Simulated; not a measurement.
# What PBE and r²SCAN cost for B3As5

The system is a crystal of composition B3As5. A run at the r²SCAN level (8 atoms, 12×12×12 k mesh) finished in 2.4 min, on 1 thread of an Intel Xeon 6975P-C (Granite Rapids). Every run below took under ten minutes.

Cell: 8 atoms, space group R3m, edges of 12.342 Å, angles of 16.2°, 15.95 Å³ per atom. Single points with forces and stress, run with an electronic-structure code. Settings: a 12×12×12 k mesh; no spin polarisation. Each one ran with 1 thread of an Intel Xeon 6975P-C (Granite Rapids).

| Method | Basis | Gap (eV) | Pressure (GPa) | Largest force (eV/Å) | Wall time | Notes |
| --- | --- | --- | --- | --- | --- | --- |
| PBE | PAW, 420 eV | none | 0.0 | 0.001 | 5.0 min | also bands on a path, DOS, Bader charges, populations and fields on a grid |
| r²SCAN | PAW, 500 eV | none | −2.0 | 0.408 | 2.4 min |  |

No cost ratio is given, since the runs differ in settings.

The r²SCAN run was launched with `dft run input.yaml --threads 1 --pin off --max-ram 2560MiB --backend cpu --events-out ev --progress --plain --runs-dir out`.

Each time is the wall time of a single run on a host shared with other jobs, which makes it rough. The times of the program are those of a development build of December 2026. The results hold for the settings shown, and need not be converged.
